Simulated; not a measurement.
# How long does CCSD(T) take for C2H3NSi?

C2H3NSi has 7 atoms, and is taken here as neutral and with spin multiplicity 1. A run at the CCSD(T)/def2-TZVPP level (177 basis functions) finished in 25 s, on 2 threads of an Arm Neoverse V2.

Neighbour distances: Si–N 1.75 Å, Si–C 1.68 to 1.75 Å, C–N 1.30 Å, C–H 1.08 to 1.09 Å. Single points, run with an electronic-structure code. Settings: def2-TZVPP (177 functions). Each one ran with 2 threads of an Arm Neoverse V2.

| Method | Energy (hartree) | Correlation energy (hartree) | HOMO–LUMO gap (eV) | Wall time | Notes |
| --- | --- | --- | --- | --- | --- |
| PBE-D4 | −421.89002 | – | – | 1.4 s |  |
| r²SCAN-D4 | −422.09287 | – | – | 2.8 s |  |
| B3LYP-D4 | −422.22533 | – | – | 1.8 s |  |
| PBE0-D4 | −421.91754 | – | 5.09 | 1.9 s |  |
| ωB97M-V | −422.12894 | – | – | 6.0 s |  |
| CCSD(T) | −421.46919 | −0.67544 | – | 25 s | 8 frozen orbitals |

With matching settings and hardware, r²SCAN-D4 took about 1.9 times as long as PBE-D4, ωB97M-V about 4.1 times and CCSD(T) about 17 times.

The CCSD(T) run was launched with `dft run in.yaml --threads 2 --pin off --events-out ev --progress --plain --max-ram 4352MiB`.

Each time is the wall time of a single run on a host shared with other jobs, which makes it rough. The times of the program are those of a development build of December 2026. Unless noted, its times include a search for a lower state from other starts. Results belong to these settings; their convergence is not shown here.
